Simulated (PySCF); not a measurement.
# How long does PBE0 take for C12H24Si?

C12H24Si (SMILES C=C[Si](C=C)(C(C)(C)C)C(C)(C)C) has 37 atoms, and is taken here as neutral and with spin multiplicity 1. An NMR calculation at the PBE0/pcSseg-1 level (348 basis functions) took 3.1 min in PySCF, on 2 threads of an Intel Xeon Platinum 8488C (Sapphire Rapids). Every run below took under five minutes.

Neighbour distances: Si–C 1.88 to 1.93 Å, C–C 1.34 to 1.53 Å, C–H 1.10 Å. NMR calculations, computed with PySCF 2.14.0 (with in-house routines). Settings: pcSseg-1 (348 functions); density fitting. Hardware for each run: 2 threads of an Intel Xeon Platinum 8488C (Sapphire Rapids).
- PBE0 (also fields on a grid): 3.1 min; mean C shielding 118.8 ppm, mean H shielding 28.94 ppm, HOMO–LUMO gap 6.76 eV
- ωB97X-D: 2.4 min; mean C shielding 119.0 ppm, mean H shielding 29.06 ppm, HOMO–LUMO gap 10.37 eV

No cost ratio is given, since the runs differ in settings.

Each time is the wall time of a single run on a shared host, where other jobs can slow it. Results belong to these settings; their convergence is not shown here.
